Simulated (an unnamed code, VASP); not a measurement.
# AgCuS: results and run times by method

The system is a crystal of composition AgCuS. A run at the HSE06 level (6 atoms, 3×3×1 k mesh) needed 20 min in VASP, with 1 MPI rank on an Intel Xeon.

Starting cell: 6 atoms, space group Cmcm, edges of 3.903, 3.903 and 7.996 Å, angles of 90°, 90° and 117.3°, 18.04 Å³ per atom. Relaxation of cell and atoms, computed with the unnamed code. Further output: DOS, Bader charges, populations and fields on a grid. Settings: plane waves to 500 eV with PAW; a 6×6×3 k mesh; spin-polarised; started from an earlier run. r²SCAN result: relaxed volume 18.34 Å³/atom, gap 0.43 eV.

Another cell: 6 atoms, space group Cmcm, edges of 3.963, 3.963 and 8.119 Å, angles of 90°, 90° and 117.3°, 18.89 Å³ per atom. Single point with forces, stress and populations, computed with VASP 6.6.1. Settings: plane waves to 520 eV with PAW (Ag, Cu, S); a 3×3×1 k mesh; spin-polarised. HSE06 took 20 min with 1 MPI rank on an Intel Xeon. Result: gap 1.37 eV, pressure −0.8 GPa, largest force 0.516 eV/Å.

The forces show that the atoms are well away from equilibrium. The time of HSE06 includes a first step with PBE, which took 36 s.

Each step of the HSE06 run was launched with `mpirun -np 1 vasp_std > vasp.out`.

Times are wall-clock times, each measured once on a shared host, where other jobs can slow it. The unnamed code was a development build of December 2026. Gaps are read on the k mesh, which can miss the band edges. The 3×3×1 mesh is coarse, and a denser one would cost more. Results belong to these settings; their convergence is not shown here.
